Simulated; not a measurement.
Timings for C5H4N2S: r²SCAN, CCSD(T) and more

C5H4N2S (SMILES N#Cc1cscc1N) has 12 atoms, and is taken here as neutral and with spin multiplicity 1. A run at the CCSD(T)/def2-SVP level (136 basis functions) finished in 25 s, on 4 threads of an Arm Neoverse V1.

Neighbour distances include: C–S 1.70 to 1.73 Å, C–N 1.17 to 1.38 Å, C–C 1.38 to 1.45 Å, N–H 1.01 Å. Single points, run with an electronic-structure code. Each run used 4 threads of an Arm Neoverse V1.

Method   Basis                       Energy (hartree)  Correlation energy (hartree)  Wall time  Notes
MP2      def2-TZVPP (315 functions)  −699.54350        −1.34906                      11 s       12 frozen orbitals
CCSD(T)  def2-SVP (136 functions)    −698.89353        −1.18227                      25 s       12 frozen orbitals

No cost ratio is given, since the runs differ in settings.

Another geometry was used too. Neighbour distances include: C–S 1.71 to 1.73 Å, C–N 1.15 to 1.37 Å, C–C 1.36 to 1.44 Å, N–H 1.01 Å. Single point, run with an electronic-structure code. Settings: def2-SVP (136 functions); no search from other starts. r²SCAN-D4 took 2.2 s on 4 threads of an Arm Neoverse V1. Result: energy −700.06553 hartree.

The CCSD(T)/def2-SVP run was launched with:
    dft run input.yaml --threads 4 --pin off --max-ram 7830MiB --events-out events.jsonl --progress --plain --runs-dir runs

Times are wall-clock times, each measured once on a host shared with other jobs, which makes it rough. The program was a development build of December 2026, and later builds may differ in speed. Unless noted, its times include a search for a lower state from other starts. The results hold for the settings shown, and need not be converged.
